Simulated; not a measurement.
How long does PBE0 take for ReO3Br?

ReO3Br has 5 atoms, and is taken here with a charge of −1 and with spin multiplicity 2. A run at the PBE0-D4/def2-TZVPD level (220 basis functions) took 18 s, on 4 threads of an Arm Neoverse V2, building on an earlier run. Every run below took under a minute.

Neighbour distances: Re–Br 2.39 Å, Re–O 1.69 Å. Single points, computed with an electronic-structure code. Settings: def2-TZVPD (220 functions); unrestricted; no search from other starts; core potential; started from an earlier run. Each one ran with 4 threads of an Arm Neoverse V2.

Method     Energy (hartree)  Wall time
PBE-D4     −2877.90319       12 s
r²SCAN-D4  −2878.37606       26 s
PBE0-D4    −2877.89143       18 s

No ratio to PBE-D4 is drawn for r²SCAN-D4 or PBE0-D4, because of a start from an earlier run. The highest filled level lies above zero in at least one run, where the extra charge is then held only by the finite basis.

The PBE0-D4 run was launched with:
    dft run in.yaml --threads 4 --pin off --events-out ev --progress --plain --max-ram 3916MiB

Each time is the wall time of a single run on a host shared with other jobs, which makes it rough. The program was a development build of December 2026, and later builds may differ in speed. The results hold for the settings shown, and need not be converged.
